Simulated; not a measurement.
# The cost of calculations on C2F6NO4S2

C2F6NO4S2 (SMILES O=S(=O)([N-]S(=O)(=O)C(F)(F)F)C(F)(F)F) has 15 atoms, and is taken here with a charge of −1 and with spin multiplicity 3, which need not be its ground state. A run at the PBE0-D4/def2-SVP level (218 basis functions) took 33 s, on 4 threads of an Arm Neoverse V1. Every run below took under a minute.

Neighbour distances: S–O 1.48 Å, N–S 1.63 Å, C–S 1.89 Å, C–F 1.34 to 1.35 Å. Single points, computed with an electronic-structure code. Settings: def2-SVP (218 functions); unrestricted; no search from other starts. Each run used 4 threads of an Arm Neoverse V1.

| Method | Energy (hartree) | Wall time | Notes |
| --- | --- | --- | --- |
| PBE-D4 | −1824.68131 | 18 s | started from an earlier run |
| PBE0-D4 | −1824.66634 | 33 s |  |

No cost ratio is given, since the runs differ in settings. The highest filled level lies above zero in at least one run, where the extra charge is then held only by the finite basis.

The PBE0-D4 run was launched with `dft run in.yaml --threads 4 --pin off --events-out ev --progress --plain --max-ram 6963MiB`.

Times are wall-clock times, each measured once on a host shared with other jobs, which makes it rough. The program was a development build of December 2026, and later builds may differ in speed. The results hold for the settings shown, and need not be converged.
